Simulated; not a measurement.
# How long does CCSD(T) take for AlHIF?

AlHIF has 4 atoms, and is taken here as neutral and with spin multiplicity 1. A run at the CCSD(T)/def2-TZVPP level (137 basis functions) took 26 s, on 2 threads of an Arm Neoverse V1.

Neighbour distances: Al–I 2.66 Å, F–H 0.95 Å. No bond of normal length joins HF and AlI, which come within 2.43 Å. Single points, run with an electronic-structure code. Settings: def2-TZVPP (137 functions); core potential. Each run used 2 threads of an Arm Neoverse V1.

| Method | Energy (hartree) | Correlation energy (hartree) | HOMO–LUMO gap (eV) | Wall time | Notes |
| --- | --- | --- | --- | --- | --- |
| PBE-D4 | −640.45068 | – | – | 1.1 s |  |
| r²SCAN-D4 | −640.72994 | – | – | 2.6 s |  |
| B3LYP-D4 | −640.81398 | – | – | 1.8 s |  |
| PBE0-D4 | −640.49443 | – | 4.80 | 1.8 s |  |
| ωB97M-V | −640.63313 | – | – | 6.0 s |  |
| CCSD(T) | −639.53134 | −0.82867 | – | 26 s | 10 frozen orbitals |

With matching settings and hardware, r²SCAN-D4 took about 2.3 times as long as PBE-D4, ωB97M-V about 5.2 times and CCSD(T) about 23 times.

The CCSD(T) run was launched with `dft run in.yaml --threads 2 --pin off --events-out ev --progress --plain --max-ram 4352MiB`.

Each time is the wall time of a single run on a host shared with other jobs, which makes it rough. The program was a development build of December 2026, and later builds may differ in speed. Unless noted, its times include a search for a lower state from other starts. Results belong to these settings; their convergence is not shown here.
